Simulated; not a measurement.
# The cost of calculations on C5H12P

C5H12P (SMILES C1CC[PH2+]CC1) has 18 atoms, and is taken here with a charge of +1 and with spin multiplicity 1. A run at the CCSD(T)/def2-SVP level (148 basis functions) finished in 20 s, on 4 threads of an Arm Neoverse V2.

Neighbour distances: C–P 1.81 to 1.83 Å, C–C 1.54 to 1.55 Å, P–H 1.41 Å, C–H 1.10 to 1.11 Å. Single points, run with an electronic-structure code. Each one ran with 4 threads of an Arm Neoverse V2.

| Method | Basis | Energy (hartree) | Correlation energy (hartree) | Wall time | Notes |
| --- | --- | --- | --- | --- | --- |
| MP2 | def2-TZVPP (365 functions) | −537.93989 | −1.00783 | 7.5 s | 10 frozen orbitals |
| CCSD(T) | def2-SVP (148 functions) | −537.52956 | −0.93372 | 20 s | 10 frozen orbitals |

No cost ratio is given, since the runs differ in settings.

Another geometry was used too. Neighbour distances: C–P 1.80 to 1.82 Å, C–C 1.53 to 1.54 Å, P–H 1.38 Å, C–H 1.09 to 1.10 Å. Single point, run with an electronic-structure code. Settings: def2-SVP (148 functions); no search from other starts. r²SCAN-D4 took 1.6 s on 4 threads of an Arm Neoverse V2. Result: energy −538.46227 hartree.

The CCSD(T)/def2-SVP run was launched with `dft run input.yaml --threads 4 --pin off --max-ram 7830MiB --events-out events.jsonl --progress --plain --runs-dir runs`.

Times are wall-clock times, each measured once on a host shared with other jobs, which makes it rough. The times of the program are those of a development build of December 2026. Unless noted, its times include a search for a lower state from other starts. The results hold for the settings shown, and need not be converged.
